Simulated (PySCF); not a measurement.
# Timings for C7H11Pm: TPSS and r²SCAN

C7H11Pm has 19 atoms, and is taken here as neutral and with spin multiplicity 1. A run at the r²SCAN level (186 basis functions) needed 22 s in PySCF, on 4 threads of an Arm Neoverse V2, building on an earlier run.

Neighbour distances: Pm–C 2.45 to 2.76 Å, C–C 1.41 to 1.42 Å, C–H 1.09 to 1.11 Å. Single points with forces, computed with PySCF 2.14.0. Settings: Pm lcecp-1-SVP with ECP50, C def2-SVP, H def2-SVP (186 functions); density fitting; 4 f electrons in the core, outside the multiplicity; started from an earlier run. Hardware for each run: 4 threads of an Arm Neoverse V2.
- TPSS: 22 s; energy −307.34138 hartree, HOMO–LUMO gap 2.72 eV, dipole 3.72 D
- r²SCAN: 22 s; energy −307.11594 hartree, HOMO–LUMO gap 3.08 eV, dipole 3.80 D

No ratio is drawn from the two times, because of a start from an earlier run.

The r²SCAN run was launched with `OMP_NUM_THREADS=4 python run.py`.

Each time is the wall time of a single run on a host shared with other jobs, which makes it rough. Results belong to these settings; their convergence is not shown here.
